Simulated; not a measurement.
# Timings for Al16N15S: PBE, HSE06 and more

The system is a supercell of composition Al16N15S with a charge of −1 per cell. A run at the HSE06 level (32 atoms, 1×1×1 shifted k mesh) needed 14 s, on one NVIDIA H100 GPU and 2 threads of an AMD EPYC 7R13 (Zen 3), building on an earlier run.

Cell: 32 atoms, edges of 6.260, 6.260 and 10.036 Å, angles of 90°, 90° and 120°, 10.65 Å³ per atom. Single points with forces, run with an electronic-structure code. Settings: a 1×1×1 shifted k mesh; no spin polarisation. Each run used one NVIDIA H100 GPU and 2 threads of an AMD EPYC 7R13 (Zen 3).
- PBE (plane waves to 550 eV with PAW): 25 s; gap 1.89 eV, largest force 0.017 eV/Å
- r²SCAN (plane waves to 500 eV with PAW): 24 s; gap 2.25 eV, largest force 0.148 eV/Å
- HSE06 (plane waves to 420 eV with PAW; started from an earlier run; also populations and analysis of states): 14 s; gap 2.80 eV, largest force 0.147 eV/Å

No ratio to PBE is drawn for r²SCAN or HSE06, since the runs differ in settings.

Times are wall-clock times, each measured once on a shared host, where other jobs can slow it. Other jobs may have used the GPU too. The times of the program are those of a development build of December 2026. Gaps lie between the cell's highest filled and lowest empty level on the k mesh. The 1×1×1 mesh is coarse, and a denser one would cost more. Results belong to these settings; their convergence is not shown here.
